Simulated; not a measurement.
What PBE and HSE06 cost for GaSi47C47

The system is a supercell of composition GaSi47C47 with a charge of −1 per cell. A run at the HSE06 level (95 atoms, 1×1×1 shifted k mesh) finished in 19 s, on one NVIDIA H100 GPU and 4 threads of an AMD EPYC 7R13 (Zen 3), building on an earlier run. Every run below took under a minute.

Cell: 95 atoms, edges of 10.718, 10.718 and 10.129 Å, angles of 90°, 90° and 120°, 10.61 Å³ per atom. Single points with forces, computed with an electronic-structure code. Settings: no spin polarisation. Each run used one NVIDIA H100 GPU and 4 threads of an AMD EPYC 7R13 (Zen 3).

Method  Basis                         k mesh         Gap (eV)  Largest force (eV/Å)  Wall time  Notes
PBE     PAW (an earlier set), 420 eV  2×2×2 shifted  0.91      0.072                 12 s       started from an earlier run; also populations and analysis of states
r²SCAN  PAW (an earlier set), 500 eV  1×1×1 shifted  1.31      0.185                 7.6 s
HSE06   PAW (an earlier set), 420 eV  1×1×1 shifted  1.78      0.244                 19 s       started from an earlier run; also populations and analysis of states

No ratio to PBE is drawn for r²SCAN or HSE06, since the runs differ in settings. A busy host probably lengthened the run of r²SCAN.

Times are wall-clock times, each measured once on a shared host, where other jobs can slow it. Other jobs may have used the GPU too. The program was a development build of December 2026, and later builds may differ in speed. Gaps lie between the cell's highest filled and lowest empty level on the k mesh. Results belong to these settings; their convergence is not shown here.
